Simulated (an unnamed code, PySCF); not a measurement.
# C6H6BrF at 3 levels of theory: results, times and hardware

C6H6BrF (SMILES FC1C=CC(Br)=CC1) has 14 atoms, and is taken here as neutral and with spin multiplicity 1.

Neighbour distances: C–Br 1.91 Å, C–F 1.40 Å, C–C 1.33 to 1.53 Å, C–H 1.08 to 1.10 Å. Single points, run with the unnamed code. Hardware for each run: 2 threads of an Intel Xeon at 2.5 GHz (Skylake/Cascade Lake).

| Method | Basis | Energy (hartree) | HOMO–LUMO gap (eV) | Wall time | Notes |
| --- | --- | --- | --- | --- | --- |
| r²SCAN-D4 | def2-SVP (160 functions) | −2905.46528 | 3.67 | 7.8 s | no search from other starts |
| HF | STO-3G (59 functions) | −2870.58480 | – | 1.4 s |  |

No cost ratio is given, since the runs differ in settings.

Neighbour distances: C–Br 1.91 Å, C–F 1.40 Å, C–C 1.33 to 1.53 Å, C–H 1.08 to 1.10 Å. TDDFT calculation with polarisability, computed with PySCF 2.14.0 (with in-house routines). Settings: def2-SVPD (232 functions); density fitting; PBE0 (6 singlets and 2 triplets). Result: lowest singlet excitation 4.60 eV, HOMO–LUMO gap 5.27 eV.

The r²SCAN-D4/def2-SVP run was launched with `dft run input.yaml --threads 2 --pin off --max-ram 5220MiB --events-out events.jsonl --progress --plain --runs-dir runs`.

Times are wall-clock times, each measured once on a shared host, where other jobs can slow it. The times of the unnamed code are those of a development build of December 2026. Unless noted, its times include a search for a lower state from other starts. Results belong to these settings; their convergence is not shown here.
